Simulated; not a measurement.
What LDA and B3LYP5 cost for C2H7PS

C2H7PS has 11 atoms, and is taken here with a charge of +1 and with spin multiplicity 2. A run at the B3LYP5/pcseg-2 level (226 basis functions) finished in 10 s, on 4 threads of an Arm Neoverse V1. Every run below took under a minute.

Neighbour distances include: P–S 2.10 Å, C–S 1.82 Å, C–C 1.51 Å, P–H 1.42 Å. Single points, run with an electronic-structure code. Settings: unrestricted. Hardware for each run: 4 threads of an Arm Neoverse V1.

Method  Basis                        Energy (hartree)  Wall time
LDA     aug-cc-pVTZ (353 functions)  −816.30007        19 s
B3LYP5  pcseg-2 (226 functions)      −819.57478        10 s

No cost ratio is given, since the runs differ in settings.

The B3LYP5/pcseg-2 run was launched with:
    dft run in.yaml --threads 4 --pin off --events-out ev --progress --plain --max-ram 10444MiB

Times are wall-clock times, each measured once on a shared host, where other jobs can slow it. The times of the program are those of a development build of December 2026. Unless noted, its times include a search for a lower state from other starts. Results belong to these settings; their convergence is not shown here.
